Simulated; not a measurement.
# CH3Al2Br: results and run times by method

CH3Al2Br has 7 atoms, and is taken here as neutral and with spin multiplicity 1. A run at the r²SCAN-D4/def2-SVP level (97 basis functions) finished in 1.6 s, on 1 thread of an Intel Xeon 6975P-C (Granite Rapids). Every run below took under ten seconds.

Neighbour distances include: Al–Br 2.26 Å, Al–Al 2.64 Å, Al–C 1.91 to 1.98 Å, Al–H 1.55 to 1.66 Å. Single points, computed with an electronic-structure code. Hardware for each run: 1 thread of an Intel Xeon 6975P-C (Granite Rapids).

| Method | Basis | Energy (hartree) | Wall time | Notes |
| --- | --- | --- | --- | --- |
| r²SCAN-D4 | def2-SVP (97 functions) | −3098.31647 | 1.6 s | no search from other starts |
| HF | STO-3G (44 functions) | −3061.74210 | 0.22 s |  |

No ratio is drawn from the two times, since the runs differ in settings.

The r²SCAN-D4/def2-SVP run was launched with `dft run input.yaml --threads 1 --pin off --max-ram 2610MiB --events-out events.jsonl --progress --plain --runs-dir runs`.

Each time is the wall time of a single run on a shared host, where other jobs can slow it. The times of the program are those of a development build of December 2026. Unless noted, its times include a search for a lower state from other starts. The results hold for the settings shown, and need not be converged.
